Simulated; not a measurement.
# How long does HSE06 take for Hf32PHO63?

The system is a supercell of composition Hf32PHO63. A run at the HSE06 level (97 atoms, 1×1×1 shifted k mesh) needed 81 s, on one NVIDIA GB300 GPU and 8 threads of an Arm Neoverse V2. Every run below took under five minutes.

Cell: 97 atoms, edges of 10.457, 10.035 and 10.083 Å, angles of 90°, 10.91 Å³ per atom. Single point with forces, populations and analysis of states, computed with an electronic-structure code. Settings: plane waves to 420 eV with PAW; a 1×1×1 shifted k mesh; no spin polarisation; symmetry off. HSE06 took 81 s on one NVIDIA GB300 GPU and 8 threads of an Arm Neoverse V2. Result: gap 4.51 eV, largest force 0.501 eV/Å.

The forces show that the atoms are well away from equilibrium.

Starting cell: 97 atoms, edges of 10.457, 10.035 and 10.083 Å, angles of 90°, 10.91 Å³ per atom. Its atoms' positions may differ from those above. Relaxation of the atoms, computed with an electronic-structure code. Further output: populations. Settings: plane waves to 420 eV with PAW; a 1×1×1 shifted k mesh; no spin polarisation; symmetry off. PBEsol took 27 s on one NVIDIA GB300 GPU and 8 threads of an Arm Neoverse V2. Result: gap 3.18 eV.

The HSE06 run was launched with `dft run in.yaml --threads 8 --pin off --max-ram 118750MiB --runs-dir r --events-out ev --progress --plain --backend cuda --devices 0,`.

Each time is the wall time of a single run on a shared host, where other jobs can slow it. Other jobs may have used the GPU too. The program was a development build of December 2026, and later builds may differ in speed. Gaps lie between the cell's highest filled and lowest empty level on the k mesh. Some runs may not have reached the lowest state. The results hold for the settings shown, and need not be converged.
